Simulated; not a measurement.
# Timings for Ga2SiH5F: PBE0, CCSD(T) and more

Ga2SiH5F has 9 atoms, and is taken here as neutral and with spin multiplicity 1. A run at the CCSD(T)/def2-SVP level (121 basis functions) finished in 11 s, on 2 threads of an Intel Xeon 6975P-C (Granite Rapids). Every run below took under a minute.

Neighbour distances include: Ga–Ga 3.02 Å, Ga–Si 2.42 Å, Ga–F 1.99 to 2.04 Å, Ga–H 1.58 to 1.69 Å. Single points, computed with an electronic-structure code. Hardware for each run: 2 threads of an Intel Xeon 6975P-C (Granite Rapids).
- PBE0 (def2-TZVPD, 236 functions; also forces): 7.2 s; energy −4241.42791 hartree, HOMO–LUMO gap 5.38 eV, dipole 2.55 D
- MP2 (def2-TZVPP, 239 functions; 24 frozen orbitals): 5.7 s; energy −4238.71708 hartree, correlation energy −0.83006 hartree
- CCSD(T) (def2-SVP, 121 functions; 24 frozen orbitals): 11 s; energy −4237.91898 hartree, correlation energy −0.75717 hartree

No ratio to PBE0/def2-TZVPD is drawn for MP2/def2-TZVPP or CCSD(T)/def2-SVP, since the runs differ in settings.

The CCSD(T)/def2-SVP run was launched with `dft run input.yaml --threads 2 --pin off --max-ram 4350MiB --events-out events.jsonl --progress --plain --runs-dir runs`.

Each time is the wall time of a single run on a shared host, where other jobs can slow it. The program was a development build of December 2026, and later builds may differ in speed. Unless noted, its times include a search for a lower state from other starts. The results hold for the settings shown, and need not be converged.
